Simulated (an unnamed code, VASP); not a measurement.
# Timings for Hf2N: PBE, revPBE0 and more

The system is a crystal of composition Hf2N. A run at the revPBE0 level (6 atoms, 4×4×6 k mesh) finished in 96 s in the unnamed code, on 4 threads of an Arm Neoverse V1.

Cell: 6 atoms, space group P4_2/mnm, edges of 5.313, 5.313 and 3.242 Å, angles of 90°, 15.25 Å³ per atom. Single points with forces and stress, run with the unnamed code. Settings: no spin polarisation.

| Method | Basis | k mesh | Gap (eV) | Pressure (GPa) | Largest force (eV/Å) | Wall time | Hardware | Notes |
| --- | --- | --- | --- | --- | --- | --- | --- | --- |
| PBE | PAW, 420 eV | 8×8×12 | none | 4.2 | 0.065 | 1.8 min | 2 threads, Intel Xeon 6975P-C (Granite Rapids) | also analysis of states |
| PBEsol | PAW, 850 eV | 8×8×12 | none | −2.3 | 0.005 | 43 s | 1 thread, Intel Xeon 6975P-C (Granite Rapids) |  |
| r²SCAN | PAW, 850 eV | 8×8×12 | none | 1.4 | 0.017 | 69 s | 1 thread, Intel Xeon 6975P-C (Granite Rapids) |  |
| revPBE0 | PAW, 420 eV | 4×4×6 | none | 3.7 | 0.129 | 96 s | 4 threads, Arm Neoverse V1 | also DOS and populations |

On like hardware and at like settings, r²SCAN took about 1.6 times as long as PBEsol. No ratio to PBEsol is drawn for revPBE0, since the runs differ in hardware and settings.

The starting cell is the same as above. Relaxations of cell and atoms, computed with VASP 6.6.1. Settings: plane waves to 600 eV with PAW (Hf_pv, N); no spin polarisation.

| Method | k mesh | Relaxed volume (Å³/atom) | Gap (eV) |
| --- | --- | --- | --- |
| PBEsol | 8×8×12 | 15.01 | none |
| r²SCAN | 4×4×8 | 15.26 | none |

The revPBE0 run was launched with `dft run input.yaml --threads 4 --pin off --max-ram 8192MiB --backend cpu --events-out ev --progress --plain --runs-dir out`.

Times are wall-clock times, each measured once on a host shared with other jobs, which makes it rough. The unnamed code was a development build of December 2026, and later builds may differ in speed. The results hold for the settings shown, and need not be converged.
